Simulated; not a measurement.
# YAs at 3 levels of theory: results, times and hardware

The system is a crystal of composition YAs. A run at the HSE06 level (2 atoms, 6×6×6 k mesh) needed 41 s, on 2 threads of an Arm Neoverse V1. Every run below took under a minute.

Cell: 2 atoms, space group P-6m2, edges of 4.019, 4.019 and 3.662 Å, angles of 90°, 90° and 120°, 25.62 Å³ per atom. Single points with forces, stress, populations and fields on a grid, computed with an electronic-structure code. Settings: no spin polarisation. Each run used 2 threads of an Arm Neoverse V1.

| Method | Basis | k mesh | Gap (eV) | Pressure (GPa) | Wall time | Notes |
| --- | --- | --- | --- | --- | --- | --- |
| PBE | PAW, 420 eV | 10×10×10 | none | 0.0 | 23 s | also bands on a path, DOS and Bader charges |
| r²SCAN | PAW, 500 eV | 10×10×10 | none | −0.3 | 12 s |  |
| HSE06 | PAW, 420 eV | 6×6×6 | 0.10 | −0.4 | 41 s |  |

No ratio to PBE is drawn for r²SCAN or HSE06, since the runs differ in settings.

The HSE06 run was launched with `dft run input.yaml --threads 2 --pin off --max-ram 2662MiB --backend cpu --events-out ev --progress --plain --runs-dir out`.

Each time is the wall time of a single run on a host shared with other jobs, which makes it rough. The times of the program are those of a development build of December 2026. Gaps are read on the k mesh, which can miss the band edges. The results hold for the settings shown, and need not be converged.
